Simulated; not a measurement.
Ga5As4: results and run times by method

Ga5As4 has 9 atoms, and is taken here with a charge of −1 and with spin multiplicity 3, which need not be its ground state. A run at the r²SCAN-D4/def2-SVP level (288 basis functions) needed 66 s, on 6 threads of an Intel Xeon at 2.5 GHz, building on an earlier run. Every run below took under five minutes.

Neighbour distances: As–As 2.41 to 2.58 Å, Ga–As 2.49 to 2.95 Å, Ga–Ga 2.53 to 2.75 Å. Single points, run with an electronic-structure code. Settings: def2-SVP (288 functions); unrestricted; no search from other starts. Each run used 6 threads of an Intel Xeon at 2.5 GHz.

Method     Energy (hartree)  Wall time  Notes
PBE-D4     −18563.03711      28 s
r²SCAN-D4  −18565.73423      66 s       started from an earlier run

No ratio is drawn from the two times, since the runs differ in settings. The highest filled level lies above zero in at least one run, where the extra charge is then held only by the finite basis.

The r²SCAN-D4 run was launched with:
    dft run in.yaml --threads 6 --pin off --events-out ev --progress --plain --max-ram 7833MiB

Times are wall-clock times, each measured once on a host shared with other jobs, which makes it rough. The times of the program are those of a development build of December 2026. The results hold for the settings shown, and need not be converged.
